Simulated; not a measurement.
Timings for InSi2NH8: HF and r²SCAN

InSi2NH8 (SMILES [NH2][In]([SiH3])[SiH3]) has 12 atoms, and is taken here as neutral and with spin multiplicity 1. A run at the r²SCAN-D4/def2-SVP level (116 basis functions) finished in 4.2 s, on 2 threads of an Arm Neoverse V1. Every run below took under ten seconds.

Neighbour distances: In–Si 2.62 Å, In–N 2.03 Å, Si–H 1.48 Å, N–H 1.01 Å. Single points, computed with an electronic-structure code. Each one ran with 2 threads of an Arm Neoverse V1.

Method     Basis                     Energy (hartree)  HOMO–LUMO gap (eV)  Wall time  Notes
r²SCAN-D4  def2-SVP (116 functions)  −828.42965        3.63                4.2 s      no search from other starts; core potential
HF         STO-3G (58 functions)     −6312.52183       –                   0.67 s

No cost ratio is given, since the runs differ in settings.

The r²SCAN-D4/def2-SVP run was launched with:
    dft run input.yaml --threads 2 --pin off --max-ram 5220MiB --events-out events.jsonl --progress --plain --runs-dir runs

Times are wall-clock times, each measured once on a shared host, where other jobs can slow it. The times of the program are those of a development build of December 2026. Unless noted, its times include a search for a lower state from other starts. Results belong to these settings; their convergence is not shown here.
